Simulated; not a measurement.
# CaF2 at 3 levels of theory: results, times and hardware

The system is a periodic cell of composition CaF2. A run at the HSE06 level (96 atoms, 1×1×1 k mesh) needed 18 min, on 7 threads of an Arm Neoverse V2.

Cell: 96 atoms, space group P1, edges of 10.539, 10.539 and 10.843 Å, angles of 90°, 12.55 Å³ per atom. Single points with forces, populations and analysis of states, run with an electronic-structure code. Settings: a 1×1×1 k mesh; no spin polarisation. Hardware for each run: 7 threads of an Arm Neoverse V2.
- PBEsol (plane waves to 420 eV with PAW; also stress): 63 s; gap 6.38 eV, largest force 4.777 eV/Å
- r²SCAN (plane waves to 500 eV with PAW): 84 s; gap 7.14 eV, largest force 5.114 eV/Å
- HSE06 (plane waves to 420 eV with PAW): 18 min; gap 8.61 eV, largest force 5.056 eV/Å

No ratio to PBEsol is drawn for r²SCAN or HSE06, since the runs differ in settings. From PBEsol to HSE06 the gap goes from 6.38 to 8.61 eV. The forces show that the atoms are well away from equilibrium.

The HSE06 run was launched with `dft run in.yaml --threads 7 --pin off --max-ram 13300MiB --runs-dir r --events-out ev --progress --plain`.

Times are wall-clock times, each measured once on a shared host, where other jobs can slow it. The program was a development build of December 2026, and later builds may differ in speed. Gaps are read on the k mesh, which can miss the band edges. Results belong to these settings; their convergence is not shown here.
